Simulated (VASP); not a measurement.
Timings for Mg7S8: PBE and r²SCAN

The system is a supercell of composition Mg7S8 with a charge of −1 per cell. A run at the r²SCAN level (15 atoms, 3×3×3 k mesh) took 9.5 min in VASP, with 1 MPI rank on an AMD EPYC (Zen 5).

Cell: 15 atoms, edges of 7.325 Å, angles of 60°, 18.53 Å³ per atom. Single point with forces, stress and populations, computed with VASP 6.6.1. Settings: plane waves to 580 eV with PAW (Mg, S); a 3×3×3 k mesh; spin-polarised. r²SCAN took 9.5 min with 1 MPI rank on an AMD EPYC (Zen 5). Result: no gap, largest force 0.175 eV/Å, net moment 0.97 μB.

The time of r²SCAN includes a first step with PBE, which took 2.2 min.

Another structure of this composition: 15 atoms, edges of 7.463 Å, angles of 60°, 19.59 Å³ per atom. Single point with forces, stress and populations, computed with VASP 6.6.1. Settings: plane waves to 520 eV with PAW (Mg, S); a 3×3×3 k mesh; spin-polarised. PBE took 5.6 min with 1 MPI rank on an Intel Xeon Platinum 8481C (Sapphire Rapids). Result: no gap, largest force 0.207 eV/Å, net moment 0.33 μB.

Each step of the r²SCAN run was launched with:
    mpirun -np 1 vasp_std > vasp.out

Times are wall-clock times, each measured once on a host shared with other jobs, which makes it rough. Results belong to these settings; their convergence is not shown here.
